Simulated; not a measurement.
What LDA and CCSD(T) cost for CH3Cl3NNb

CH3Cl3NNb (SMILES C[N]=[Nb]([Cl])([Cl])[Cl]) has 9 atoms, and is taken here as neutral and with spin multiplicity 1. A run at the CCSD(T)/def2-TZVPP level (286 basis functions) needed 12 min, on 4 threads of an Arm Neoverse V2.

Neighbour distances: Nb–Cl 2.29 Å, Nb–N 1.72 Å, C–N 1.42 Å, C–H 1.09 Å. Single points, computed with an electronic-structure code. Settings: core potential. Hardware for each run: 4 threads of an Arm Neoverse V2.

Method      Basis                       Energy (hartree)  Correlation energy (hartree)  HOMO–LUMO gap (eV)  Dipole (D)  Wall time  Notes
LDA         def2-TZVPP (286 functions)  −1527.20524       –                             3.58                –           1.8 s
revPBE-D4   def2-TZVPP (286 functions)  −1532.37640       –                             3.67                –           3.0 s
B97M-V      def2-TZVPP (286 functions)  −1532.22301       –                             4.06                –           15 s
r²SCAN-D4   def2-TZVPP (286 functions)  −1532.47302       –                             3.99                2.58        8.0 s      also forces
HSE06-D4    def2-TZVPP (286 functions)  −1531.97463       –                             4.93                –           7.0 s
PBE0-D4     def2-TZVPP (286 functions)  −1532.00354       –                             5.70                –           6.5 s
r²SCAN0-D4  def2-TZVPP (286 functions)  −1532.39107       –                             5.93                –           12 s
B2PLYP      def2-TZVPP (286 functions)  −1532.03141       –                             –                   –           12 s       17 frozen orbitals
MP2         def2-QZVPP (495 functions)  −1530.84434       −1.56461                      –                   –           38 s       17 frozen orbitals
RPA@PBE     def2-TZVPP (286 functions)  −1531.32811       −2.18604                      –                   –           10 s       17 frozen orbitals
CCSD(T)     def2-TZVPP (286 functions)  −1530.75400       −1.52149                      –                   –           12 min     17 frozen orbitals

At the same numerical settings on the same kind of machine, B2PLYP/def2-TZVPP took about 6.6 times as long as LDA/def2-TZVPP, RPA@PBE/def2-TZVPP about 5.7 times and CCSD(T)/def2-TZVPP about 400 times. No ratio to LDA/def2-TZVPP is drawn for r²SCAN-D4/def2-TZVPP or MP2/def2-QZVPP, since the runs differ in settings.

The CCSD(T)/def2-TZVPP run was launched with:
    dft run in.yaml --threads 4 --pin off --events-out ev --progress --plain --max-ram 11315MiB

Each time is the wall time of a single run on a host shared with other jobs, which makes it rough. The times of the program are those of a development build of December 2026. Unless noted, its times include a search for a lower state from other starts. Results belong to these settings; their convergence is not shown here.
